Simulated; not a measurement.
# What r²SCAN and PBE0 cost for SnSiNH4Cl

SnSiNH4Cl (SMILES [SiH3][NH][Sn][Cl]) has 8 atoms, and is taken here as neutral and with spin multiplicity 3, which need not be its ground state. A run at the PBE0/def2-TZVPD level (218 basis functions) took 68 s, on 1 thread of an Arm Neoverse V1.

Neighbour distances include: Sn–Cl 2.41 Å, Sn–N 2.06 Å, Si–N 1.74 Å, Si–H 1.50 Å. Single point, computed with an electronic-structure code. Settings: def2-TZVPD (218 functions); unrestricted; core potential. PBE0 took 68 s on 1 thread of an Arm Neoverse V1. Result: energy −1020.84663 hartree.

Another geometry was used too. Neighbour distances include: Sn–Cl 2.36 Å, Sn–N 2.09 Å, Si–N 1.74 Å, Si–H 1.47 Å. Single point, run with an electronic-structure code. Settings: def2-SVP (96 functions); unrestricted; no search from other starts; core potential. r²SCAN-D4 took 9.0 s on 1 thread of an Arm Neoverse V1. Result: energy −1020.83621 hartree.

The PBE0/def2-TZVPD run was launched with `dft run input.yaml --threads 1 --pin off --max-ram 2610MiB --events-out events.jsonl --progress --plain --runs-dir runs`.

Each time is the wall time of a single run on a host shared with other jobs, which makes it rough. The times of the program are those of a development build of December 2026. Unless noted, its times include a search for a lower state from other starts. Results belong to these settings; their convergence is not shown here.
